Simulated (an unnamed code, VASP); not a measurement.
# The cost of calculations on K2TaNbO6

The system is a crystal of composition K2TaNbO6.

Starting cell: 10 atoms, space group P4/mmm, edges of 4.052, 4.052 and 8.100 Å, angles of 90°, 13.30 Å³ per atom. Relaxations of cell and atoms, computed with VASP 6.6.1. Settings: plane waves to 600 eV with PAW (K_sv, Nb_sv, O, Ta_pv); no spin polarisation.

| Method | k mesh | Relaxed volume (Å³/atom) | Gap (eV) | Wall time | Hardware |
| --- | --- | --- | --- | --- | --- |
| LDA | 5×5×3 | 12.38 | 1.65 | 5.1 min | 1 MPI rank, Intel Xeon |
| PBEsol | 6×6×3 | 12.68 | 1.57 | 10 min | 1 MPI rank, AMD EPYC (Zen 5) |
| r²SCAN-D4 | 5×5×3 | 12.71 | 2.06 | 26 min | 1 MPI rank, AMD EPYC (Zen 5) |

No ratio to LDA is drawn for r²SCAN-D4, since the runs differ in hardware and settings. The cell relaxes to 12.71 Å³ per atom with r²SCAN-D4, against 12.38 with LDA. The time of r²SCAN-D4 includes a first step with PBE, which took 60 s.

Another cell: 10 atoms, space group P4/mmm, edges of 3.986, 5.637 and 5.637 Å, angles of 90°, 12.67 Å³ per atom. Single points with forces, stress and bands on a path, run with the unnamed code. Settings: plane waves to 420 eV with PAW; no spin polarisation.

| Method | k mesh | Gap (eV) | Pressure (GPa) | Largest force (eV/Å) |
| --- | --- | --- | --- | --- |
| PBEsol | 8×6×6 | 1.79 | 0.0 | 0.000 |
| HSE06 | 4×4×4 | 3.16 | −0.3 | 0.098 |

The HSE06 run was launched with `dft run input.yaml --threads 4 --pin off --max-ram 10240MiB --backend cpu --events-out ev --progress --plain --runs-dir out`.

Times are wall-clock times, each measured once on a shared host, where other jobs can slow it. The unnamed code was a development build of December 2026. Gaps are read on the k mesh, which can miss the band edges. The results hold for the settings shown, and need not be converged.
